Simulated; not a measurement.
# How long does r²SCAN take for CHNSi2?

CHNSi2 (SMILES [Si]=NC#[SiH]) has 5 atoms, and is taken here as neutral and with spin multiplicity 1. A run at the r²SCAN-D4/def2-SVP level (69 basis functions) needed 0.83 s, on 1 thread of an Intel Xeon 6975P-C (Granite Rapids). Every run below took under ten seconds.

Neighbour distances: Si–N 1.62 Å, Si–C 1.72 Å, C–N 1.27 Å, Si–H 1.46 Å. Single points, run with an electronic-structure code. Hardware for each run: 1 thread of an Intel Xeon 6975P-C (Granite Rapids).
- r²SCAN-D4 (def2-SVP, 69 functions; no search from other starts): 0.83 s; energy −671.95831 hartree, HOMO–LUMO gap 1.26 eV
- HF (STO-3G, 29 functions): 0.12 s; energy −662.71406 hartree

No ratio is drawn from the two times, since the runs differ in settings.

The r²SCAN-D4/def2-SVP run was launched with `dft run input.yaml --threads 1 --pin off --max-ram 2610MiB --events-out events.jsonl --progress --plain --runs-dir runs`.

Each time is the wall time of a single run on a host shared with other jobs, which makes it rough. The program was a development build of December 2026, and later builds may differ in speed. Unless noted, its times include a search for a lower state from other starts. Results belong to these settings; their convergence is not shown here.
